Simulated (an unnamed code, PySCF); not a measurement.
BSiH3 at 14 levels of theory: results, times and hardware

BSiH3 has 5 atoms, and is taken here as neutral and with spin multiplicity 1. A run at the CCSD(T)/cc-pVDZ level (47 basis functions) needed 2.0 s in the unnamed code, on 1 thread of an Arm Neoverse V2.

Neighbour distances: B–Si 1.94 Å, Si–H 1.50 Å, B–H 1.19 to 1.20 Å. Single points, run with the unnamed code. Each run used 1 thread of an Arm Neoverse V2.

Method   Basis                   Energy (hartree)  Correlation energy (hartree)  Dipole (D)  Wall time  Notes
PBE      cc-pVDZ (47 functions)  −315.81473        –                             –           7.0 s      unrestricted
revPBE   cc-pVDZ (47 functions)  −315.95238        –                             –           7.5 s      unrestricted
B97M-V   cc-pVDZ (47 functions)  −315.94780        –                             –           28 s       unrestricted
r²SCAN   cc-pVDZ (47 functions)  −315.97007        –                             0.92        16 s       unrestricted; also forces
HF       cc-pVDZ (47 functions)  −315.25466        –                             –           1.1 s      unrestricted
B3LYP    cc-pVDZ (47 functions)  −316.04130        –                             –           4.8 s      unrestricted
PBE0     cc-pVDZ (47 functions)  −315.85371        –                             0.93        6.0 s      unrestricted; also forces
ωB97M-V  cc-pVDZ (47 functions)  −315.96006        –                             1.02        25 s       unrestricted; also forces
B2PLYP   cc-pVDZ (47 functions)  −315.84814        –                             –           8.5 s      6 frozen orbitals; unrestricted
MP2      6-31G (28 functions)    −315.24651        −0.10897                      –           0.24 s     6 frozen orbitals; unrestricted; no search from other starts
RPA@PBE  cc-pVDZ (47 functions)  −315.56934        −0.33363                      –           11 s       6 frozen orbitals; unrestricted
CCSD(T)  cc-pVDZ (47 functions)  −315.42702        −0.21064                      –           2.0 s      6 frozen orbitals; also forces

No ratio to PBE/cc-pVDZ is drawn for the higher levels, because of different settings or searches for a lower state. ⟨S²⟩ of the unrestricted determinant reaches 1.02, against 0.00 for a pure spin state.

Another geometry was used too. Neighbour distances: B–Si 1.88 Å, Si–H 1.48 Å, B–H 1.18 Å. Single points, run with PySCF 2.14.0. Settings: STO-3G (17 functions). Each one ran with 1 thread of an Arm Neoverse V2.

Method    Energy (hartree)  Correlation energy (hartree)  HOMO–LUMO gap (eV)  Dipole (D)  Notes
PBE0      −312.11510        –                             1.37                3.21
B2PLYP    −312.07781        –                             –                   –           6 frozen orbitals
MP2       −311.59194        −0.09139                      –                   –           6 frozen orbitals
CISD      −311.61884        −0.11829                      –                   –           6 frozen orbitals
CCSD(T)   −311.63470        −0.13415                      –                   –           6 frozen orbitals
CCSDT(Q)  −311.63685        −0.13631                      –                   –           6 frozen orbitals

No ratio to PBE0 is drawn for the higher levels, because of a very short run. CCSDT(Q) lies 2.15 millihartree below CCSD(T).

The CCSD(T)/cc-pVDZ run was launched with:
    dft run in.yaml --threads 1 --pin off --events-out ev --progress --plain --max-ram 2393MiB

Each time is the wall time of a single run on a host shared with other jobs, which makes it rough. The times of the unnamed code are those of a development build of December 2026. Unless noted, its times include a search for a lower state from other starts. The results hold for the settings shown, and need not be converged.
